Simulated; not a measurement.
# The cost of calculations on SiHSO

SiHSO (SMILES O1[SiH]S1) has 4 atoms, and is taken here as neutral and with spin multiplicity 2. A run at the CCSD(T)/def2-TZVPP level (129 basis functions) took 37 s, on 2 threads of an Arm Neoverse V1. Every run below took under a minute.

Neighbour distances: Si–S 2.07 Å, S–O 1.79 Å, Si–O 1.66 Å, Si–H 1.50 Å. Single points, computed with an electronic-structure code. Settings: def2-TZVPP (129 functions); unrestricted. Each one ran with 2 threads of an Arm Neoverse V1.
- PBE-D4: 2.2 s; energy −763.12211 hartree
- r²SCAN-D4: 6.5 s; energy −763.42163 hartree
- B3LYP-D4: 4.4 s; energy −763.54746 hartree
- PBE0-D4: 3.7 s; energy −763.16946 hartree
- ωB97M-V: 13 s; energy −763.44510 hartree
- CCSD(T) (11 frozen orbitals): 37 s; energy −762.45568 hartree, correlation energy −0.54872 hartree

No ratio to PBE-D4 is drawn for the higher levels, because of different settings or searches for a lower state.

The CCSD(T) run was launched with `dft run in.yaml --threads 2 --pin off --events-out ev --progress --plain --max-ram 4352MiB`.

Each time is the wall time of a single run on a shared host, where other jobs can slow it. The program was a development build of December 2026, and later builds may differ in speed. Unless noted, its times include a search for a lower state from other starts. The results hold for the settings shown, and need not be converged.
